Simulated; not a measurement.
# Timings for C2H4FGe: HF and r²SCAN

C2H4FGe (SMILES C[CH]=[Ge+][F]) has 8 atoms, and is taken here with a charge of +1 and with spin multiplicity 1. A run at the r²SCAN-D4/def2-SVP level (94 basis functions) needed 1.7 s, on 2 threads of an Arm Neoverse V1. Every run below took under ten seconds.

Neighbour distances: Ge–F 1.78 Å, Ge–C 2.17 Å, C–C 1.41 Å, C–H 1.09 to 1.11 Å. Single points, computed with an electronic-structure code. Each run used 2 threads of an Arm Neoverse V1.

| Method | Basis | Energy (hartree) | Wall time | Notes |
| --- | --- | --- | --- | --- |
| r²SCAN-D4 | def2-SVP (94 functions) | −2254.62908 | 1.7 s | no search from other starts |
| HF | STO-3G (37 functions) | −2226.63855 | 0.20 s |  |

No ratio is drawn from the two times, since the runs differ in settings.

The r²SCAN-D4/def2-SVP run was launched with `dft run input.yaml --threads 2 --pin off --max-ram 4350MiB --events-out events.jsonl --progress --plain --runs-dir runs`.

Times are wall-clock times, each measured once on a host shared with other jobs, which makes it rough. The times of the program are those of a development build of December 2026. Unless noted, its times include a search for a lower state from other starts. Results belong to these settings; their convergence is not shown here.
